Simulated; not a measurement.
The cost of calculations on CH7KN2Si

CH7KN2Si has 12 atoms, and is taken here as neutral and with spin multiplicity 1. A run at the r²SCAN-D4/def2-SVP level (119 basis functions) needed 2.8 s, on 2 threads of an Intel Xeon at 2.7 GHz. Every run below took under ten seconds.

Neighbour distances include: Si–N 1.73 Å, N–N 1.33 Å, C–N 1.26 Å, K–H 1.80 Å. No bond of normal length joins CH6N2Si and KH, which come within 2.42 Å. Single points, run with an electronic-structure code. Each run used 2 threads of an Intel Xeon at 2.7 GHz.

Method     Basis                     Energy (hartree)  Wall time  Notes
r²SCAN-D4  def2-SVP (119 functions)  −1040.69547       2.8 s      no search from other starts
HF         STO-3G (44 functions)     −1027.48779       0.35 s

No ratio is drawn from the two times, since the runs differ in settings.

The r²SCAN-D4/def2-SVP run was launched with:
    dft run input.yaml --threads 2 --pin off --max-ram 4350MiB --events-out events.jsonl --progress --plain --runs-dir runs

Times are wall-clock times, each measured once on a host shared with other jobs, which makes it rough. The times of the program are those of a development build of December 2026. Unless noted, its times include a search for a lower state from other starts. Results belong to these settings; their convergence is not shown here.
